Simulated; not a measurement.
# The cost of calculations on TaPtGe4

The system is a crystal of composition TaPtGe4. A run at the r²SCAN level (6 atoms, 10×10×6 k mesh) took 2.2 min, on 1 thread of an Intel Xeon at 2.7 GHz. Every run below took under ten minutes.

Cell: 6 atoms, space group Cm, edges of 5.016, 5.016 and 8.098 Å, angles of 116.9°, 116.9° and 36.4°, 17.72 Å³ per atom. Single points with forces and stress, computed with an electronic-structure code. Settings: a 10×10×6 k mesh; no spin polarisation. Hardware for each run: 1 thread of an Intel Xeon at 2.7 GHz.

| Method | Basis | Gap (eV) | Pressure (GPa) | Largest force (eV/Å) | Wall time | Notes |
| --- | --- | --- | --- | --- | --- | --- |
| PBE | PAW, 420 eV | none | 0.0 | 0.002 | 4.9 min | also bands on a path, DOS, Bader charges, populations and fields on a grid |
| r²SCAN | PAW, 500 eV | none | −3.3 | 0.223 | 2.2 min |  |

No ratio is drawn from the two times, since the runs differ in settings.

The r²SCAN run was launched with `dft run input.yaml --threads 1 --pin off --max-ram 2560MiB --backend cpu --events-out ev --progress --plain --runs-dir out`.

Each time is the wall time of a single run on a host shared with other jobs, which makes it rough. The program was a development build of December 2026, and later builds may differ in speed. The results hold for the settings shown, and need not be converged.
